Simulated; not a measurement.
How long does CCSD(T) take for CH3BeITe?

CH3BeITe has 7 atoms, and is taken here as neutral and with spin multiplicity 3, which need not be its ground state. A run at the CCSD(T)/def2-SVP level (90 basis functions) needed 3.1 min, on 1 thread of an AMD EPYC (Zen 3). Every run below took under five minutes.

Neighbour distances include: Te–I 3.32 Å, Be–I 2.38 Å, Be–Te 2.42 Å, Be–C 1.69 Å. Single points, run with an electronic-structure code. Settings: unrestricted; core potential. Each run used 1 thread of an AMD EPYC (Zen 3).

Method   Basis                       Energy (hartree)  Correlation energy (hartree)  Wall time  Notes
MP2      def2-TZVPP (192 functions)  −619.17117        −1.17663                      87 s       9 frozen orbitals
CCSD(T)  def2-SVP (90 functions)     −618.35119        −0.43731                      3.1 min    9 frozen orbitals

No cost ratio is given, since the runs differ in settings.

Another geometry was used too. Neighbour distances include: Te–I 2.80 Å, Be–I 2.75 Å, Be–Te 2.29 Å, Be–C 1.68 Å. Single point, run with an electronic-structure code. Settings: def2-TZVPD (204 functions); unrestricted; core potential. PBE0 took 57 s on 1 thread of an AMD EPYC (Zen 3). Result: energy −620.37258 hartree.

The CCSD(T)/def2-SVP run was launched with:
    dft run input.yaml --threads 1 --pin off --max-ram 2610MiB --events-out events.jsonl --progress --plain --runs-dir runs

Each time is the wall time of a single run on a host shared with other jobs, which makes it rough. The program was a development build of December 2026, and later builds may differ in speed. Unless noted, its times include a search for a lower state from other starts. The results hold for the settings shown, and need not be converged.
